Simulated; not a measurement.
# How long does CCSD(T) take for C2H4FNOSi?

C2H4FNOSi (SMILES F[SiH]1COC=N1) has 10 atoms, and is taken here as neutral and with spin multiplicity 1. A run at the CCSD(T)/def2-TZVPP level (253 basis functions) took 49 s, on 4 threads of an Intel Xeon 6975P-C (Granite Rapids). Every run below took under a minute.

Neighbour distances include: Si–F 1.59 Å, Si–N 1.73 Å, Si–C 1.89 Å, C–O 1.35 to 1.45 Å. Single points, run with an electronic-structure code. Each run used 4 threads of an Intel Xeon 6975P-C (Granite Rapids).

| Method | Basis | Energy (hartree) | Correlation energy (hartree) | HOMO–LUMO gap (eV) | Dipole (D) | Wall time | Notes |
| --- | --- | --- | --- | --- | --- | --- | --- |
| BLYP-D4 | def2-TZVPP (253 functions) | −598.09630 | – | 5.09 | – | 1.2 s |  |
| revPBE-D4 | def2-TZVPP (253 functions) | −598.01106 | – | 5.13 | – | 1.2 s |  |
| B97M-V | def2-TZVPP (253 functions) | −598.00573 | – | 5.86 | – | 4.3 s |  |
| r²SCAN-D4 | def2-TZVPP (253 functions) | −597.97087 | – | 5.67 | 2.27 | 2.9 s | also forces |
| HSE06-D4 | def2-TZVPP (253 functions) | −597.67797 | – | 6.83 | – | 1.9 s |  |
| PBE0-D4 | def2-TZVPP (253 functions) | −597.69913 | – | 7.62 | – | 1.6 s |  |
| ωB97X-V | def2-TZVPP (253 functions) | −598.00165 | – | 12.32 | – | 4.0 s |  |
| PBE-QIDH | def2-TZVPP (253 functions) | −597.56540 | – | – | – | 3.4 s | 10 frozen orbitals |
| MP2 | def2-QZVPP (475 functions) | −597.18883 | −1.19700 | – | – | 13 s | 10 frozen orbitals |
| RPA@PBE | def2-TZVPP (253 functions) | −597.63271 | −1.74266 | – | – | 3.2 s | 10 frozen orbitals |
| CCSD(T) | def2-TZVPP (253 functions) | −597.14809 | −1.17977 | – | – | 49 s | 10 frozen orbitals |

On like hardware and at like settings, PBE-QIDH/def2-TZVPP took about 2.7 times as long as BLYP-D4/def2-TZVPP, RPA@PBE/def2-TZVPP about 2.5 times and CCSD(T)/def2-TZVPP about 39 times. No ratio to BLYP-D4/def2-TZVPP is drawn for r²SCAN-D4/def2-TZVPP or MP2/def2-QZVPP, since the runs differ in settings.

The CCSD(T)/def2-TZVPP run was launched with `dft run in.yaml --threads 4 --pin off --events-out ev --progress --plain --max-ram 10444MiB`.

Times are wall-clock times, each measured once on a host shared with other jobs, which makes it rough. The program was a development build of December 2026, and later builds may differ in speed. Unless noted, its times include a search for a lower state from other starts. The results hold for the settings shown, and need not be converged.
